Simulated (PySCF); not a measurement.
# How long does r²SCAN take for CH2OYb?

CH2OYb has 5 atoms, and is taken here with a charge of +3 and with spin multiplicity 1. A run at the r²SCAN level (71 basis functions) finished in 4.2 s in PySCF, on 2 threads of an Intel Xeon at 2.6 GHz (Ice Lake), building on an earlier run. Every run below took under ten seconds.

Neighbour distances: Yb–O 2.01 Å, Yb–C 3.29 Å, C–O 1.27 Å, C–H 1.11 Å. Single points with forces, run with PySCF 2.14.0. Settings: Yb lcecp-1-SVP with ECP59, O def2-SVP, C def2-SVP, H def2-SVP (71 functions); density fitting; 13 f electrons in the core, outside the multiplicity; started from an earlier run. Each run used 2 threads of an Intel Xeon at 2.6 GHz (Ice Lake).
- M06-L: 4.4 s; energy −152.50791 hartree, HOMO–LUMO gap 4.03 eV
- r²SCAN: 4.2 s; energy −152.45668 hartree, HOMO–LUMO gap 4.19 eV

No ratio is drawn from the two times, because of a start from an earlier run.

The r²SCAN run was launched with `OMP_NUM_THREADS=2 python run.py`.

Each time is the wall time of a single run on a host shared with other jobs, which makes it rough. Results belong to these settings; their convergence is not shown here.
